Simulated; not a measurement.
# SnBr3 at 3 levels of theory: results, times and hardware

SnBr3 has 4 atoms, and is taken here with a charge of −1 and with spin multiplicity 3, which need not be its ground state. A run at the PBE0-D4/def2-TZVPD level (227 basis functions) finished in 27 s, on 4 threads of an Arm Neoverse V1. Every run below took under a minute.

Neighbour distances: Sn–Br 2.70 Å. Single points, computed with an electronic-structure code. Settings: def2-TZVPD (227 functions); unrestricted; no search from other starts; core potential. Each run used 4 threads of an Arm Neoverse V1.
- PBE-D4 (started from an earlier run): 8.0 s; energy −7935.77004 hartree
- r²SCAN-D4 (started from an earlier run): 37 s; energy −7936.95745 hartree
- PBE0-D4: 27 s; energy −7936.03474 hartree

No ratio to PBE-D4 is drawn for r²SCAN-D4 or PBE0-D4, because of different settings or a start from an earlier run. The highest filled level lies above zero in at least one run, where the extra charge is then held only by the finite basis.

The PBE0-D4 run was launched with `dft run in.yaml --threads 4 --pin off --events-out ev --progress --plain --max-ram 3916MiB`.

Each time is the wall time of a single run on a shared host, where other jobs can slow it. The program was a development build of December 2026, and later builds may differ in speed. Results belong to these settings; their convergence is not shown here.
